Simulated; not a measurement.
# Timings for C2H3NSi: HF and PBE0

C2H3NSi has 7 atoms, and is taken here as neutral and with spin multiplicity 1. A run at the PBE0-D4/def2-TZVP level (148 basis functions) took 7.6 s, on 1 thread of an Arm Neoverse N1. Every run below took under ten seconds.

Neighbour distances include: Si–C 1.79 to 1.84 Å, C–N 1.33 Å, C–C 1.36 Å, N–H 1.00 Å. No bond of normal length joins C2H2NSi and H, which come within 1.31 Å. Single point with forces, computed with an electronic-structure code. Settings: def2-TZVP (148 functions). PBE0-D4 took 7.6 s on 1 thread of an Arm Neoverse N1. Result: energy −421.93390 hartree, dipole 2.88 D.

Another geometry was used too. Neighbour distances include: Si–C 1.77 to 1.82 Å, C–N 1.34 Å, C–C 1.35 Å, N–H 0.99 Å. No bond of normal length joins C2H2NSi and H, which come within 1.29 Å. Single point with forces, run with an electronic-structure code. Settings: def2-TZVP (148 functions). HF took 4.4 s on 1 thread of an Arm Neoverse N1. Result: energy −420.80422 hartree, dipole 2.77 D.

The PBE0-D4 run was launched with `dft run input.yaml --threads 1 --pin off --max-ram 2560MiB --backend cpu --events-out ev --progress --plain --runs-dir out`.

Each time is the wall time of a single run on a shared host, where other jobs can slow it. The times of the program are those of a development build of December 2026. Unless noted, its times include a search for a lower state from other starts. Results belong to these settings; their convergence is not shown here.
